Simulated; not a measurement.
The cost of calculations on BSiHO

BSiHO has 4 atoms, and is taken here as neutral and with spin multiplicity 1. A run at the CCSDT(Q)/cc-pVDZ level (51 basis functions) finished in 3.3 min, on 1 thread of an Arm Neoverse V1. Every run below took under five minutes.

Neighbour distances: B–Si 2.03 Å, B–O 1.21 Å, Si–H 1.52 Å. Single points, computed with an electronic-structure code.

Method         Basis                    Energy (hartree)  Correlation energy (hartree)  Wall time  Hardware                                            Notes
LDA            cc-pVDZ (51 functions)   −388.15994        –                             0.84 s     1 thread, Arm Neoverse V1                           unrestricted
PBE            cc-pVDZ (51 functions)   −389.88035        –                             2.7 s      1 thread, Arm Neoverse V1                           unrestricted
r²SCAN         cc-pVDZ (51 functions)   −390.06157        –                             10 s       1 thread, Arm Neoverse V1                           unrestricted
HF             cc-pVDZ (51 functions)   −389.05466        –                             0.93 s     1 thread, Arm Neoverse V1                           unrestricted
B3LYP          cc-pVDZ (51 functions)   −390.17230        –                             2.2 s      1 thread, Arm Neoverse V1                           unrestricted
PBE0           cc-pVDZ (51 functions)   −389.90649        –                             2.8 s      1 thread, Arm Neoverse V1                           unrestricted
ωB97M-V        cc-pVDZ (51 functions)   −390.10349        –                             7.5 s      1 thread, Arm Neoverse V1                           unrestricted
B2PLYP         cc-pVDZ (51 functions)   −389.93644        –                             9.0 s      1 thread, Arm Neoverse V1                           7 frozen orbitals; unrestricted
RPA@PBE        cc-pVDZ (51 functions)   −389.57946        −0.55649                      3.0 s      1 thread, Arm Neoverse V1                           7 frozen orbitals; unrestricted
MRCISD+Q(8,8)  cc-pVDZ (51 functions)   −389.42839        –                             22 s       1 thread, Arm Neoverse V1                           frozen core
CCSD(T)        cc-pVDZ (51 functions)   −389.42849        −0.37384                      5.5 s      1 thread, Arm Neoverse V1                           7 frozen orbitals; unrestricted
CCSD(T)        cc-pVTZ (108 functions)  −389.54900        −0.45488                      17 s       1 × NVIDIA H100 + 2 threads, AMD EPYC 7R13 (Zen 3)  7 frozen orbitals; unrestricted
CCSDT(Q)       cc-pVDZ (51 functions)   −389.43126        −0.37660                      3.3 min    1 thread, Arm Neoverse V1                           7 frozen orbitals; unrestricted

No ratio to PBE/cc-pVDZ is drawn for the higher levels, because of different hardware or settings or searches for a lower state. ⟨S²⟩ of the unrestricted determinant reaches 0.43, against 0.00 for a pure spin state. CCSDT(Q)/cc-pVDZ lies 2.77 millihartree below CCSD(T)/cc-pVDZ. The T1 diagnostic reaches 0.081, so coupled cluster is less dependable here than usual.

The CCSDT(Q)/cc-pVDZ run was launched with:
    dft run in.yaml --threads 1 --pin off --events-out ev --progress --plain --max-ram 2393MiB

Times are wall-clock times, each measured once on a shared host, where other jobs can slow it. Other jobs may have used the GPU too. The program was a development build of December 2026, and later builds may differ in speed. Unless noted, its times include a search for a lower state from other starts. The results hold for the settings shown, and need not be converged.
